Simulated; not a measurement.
# The cost of calculations on C13H17FOTi

C13H17FOTi has 33 atoms, and is taken here as neutral and with spin multiplicity 3, which need not be its ground state. A run at the PBE0/pcseg-2 level (744 basis functions) needed 12 s, on one NVIDIA H100 GPU and 11 threads of an AMD EPYC 7R13 (Zen 3). Every run below took under a minute.

Neighbour distances include: Ti–F 1.83 Å, Ti–O 1.85 Å, Ti–C 2.37 to 2.91 Å, C–O 1.39 Å. Single point with forces, run with an electronic-structure code. Settings: pcseg-2 (744 functions); unrestricted. PBE0 took 12 s on one NVIDIA H100 GPU and 11 threads of an AMD EPYC 7R13 (Zen 3). Result: energy −1529.47123 hartree, dipole 2.09 D.

Another geometry was used too. Neighbour distances include: Ti–F 1.92 Å, Ti–O 1.94 Å, Ti–C 2.49 to 2.59 Å, C–O 1.46 Å. The geometry need not be a minimum. Single point, run with an electronic-structure code. Settings: def2-mTZVPP (413 functions); unrestricted; scalar-relativistic. B3LYP5 took 7.5 s on one NVIDIA H100 GPU and 11 threads of an AMD EPYC 7R13 (Zen 3). Result: energy −1533.88603 hartree.

The PBE0/pcseg-2 run was launched with `dft run in.yaml --threads 11 --pin off --events-out ev --progress --plain --max-ram 174080MiB --backend cuda --devices 0, --max-vram 75GiB`.

Times are wall-clock times, each measured once on a shared host, where other jobs can slow it. The times of the program are those of a development build of December 2026. Unless noted, its times include a search for a lower state from other starts. The results hold for the settings shown, and need not be converged.
